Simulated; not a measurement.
What PBE and CCSD(T) cost for CH8BNSi2

CH8BNSi2 (SMILES C[SiH]1[SiH2]B1N) has 13 atoms, and is taken here as neutral and with spin multiplicity 1. A run at the CCSD(T)/def2-TZVPP level (289 basis functions) needed 4.1 min, on 4 threads of an Arm Neoverse V1. Every run below took under five minutes.

Neighbour distances include: Si–Si 2.34 Å, Si–C 1.88 Å, B–Si 1.98 to 2.01 Å, B–N 1.38 Å. Single points, run with an electronic-structure code. Each one ran with 4 threads of an Arm Neoverse V1.

Method     Basis                       Energy (hartree)  Correlation energy (hartree)  HOMO–LUMO gap (eV)  Dipole (D)  Wall time  Notes
PBE-D4     def2-TZVPP (289 functions)  −701.10600        –                             2.98                2.75        3.6 s      also forces
r²SCAN-D4  def2-TZVPP (289 functions)  −701.43847        –                             3.30                2.75        7.0 s      also forces
PBE0-D4    def2-TZVPP (289 functions)  −701.17826        –                             4.86                –           4.2 s
ωB97M-V    def2-TZVPP (289 functions)  −701.44806        –                             8.79                2.68        18 s       also forces
ωB97X-V    def2-TZVPP (289 functions)  −701.43282        –                             9.17                –           11 s
B2PLYP     def2-TZVPP (289 functions)  −701.20320        –                             –                   –           8.5 s      13 frozen orbitals
MP2        def2-QZVPP (551 functions)  −700.37349        −0.78256                      –                   –           34 s       13 frozen orbitals
CCSD(T)    def2-TZVPP (289 functions)  −700.39544        −0.82732                      –                   –           4.1 min    13 frozen orbitals

With matching settings and hardware, r²SCAN-D4/def2-TZVPP took about 2.0 times as long as PBE-D4/def2-TZVPP, and ωB97M-V/def2-TZVPP about 4.9 times. No ratio to PBE-D4/def2-TZVPP is drawn for the other higher levels, since the runs differ in settings.

The CCSD(T)/def2-TZVPP run was launched with:
    dft run in.yaml --threads 4 --pin off --events-out ev --progress --plain --max-ram 10444MiB

Each time is the wall time of a single run on a host shared with other jobs, which makes it rough. The times of the program are those of a development build of December 2026. Unless noted, its times include a search for a lower state from other starts. Results belong to these settings; their convergence is not shown here.
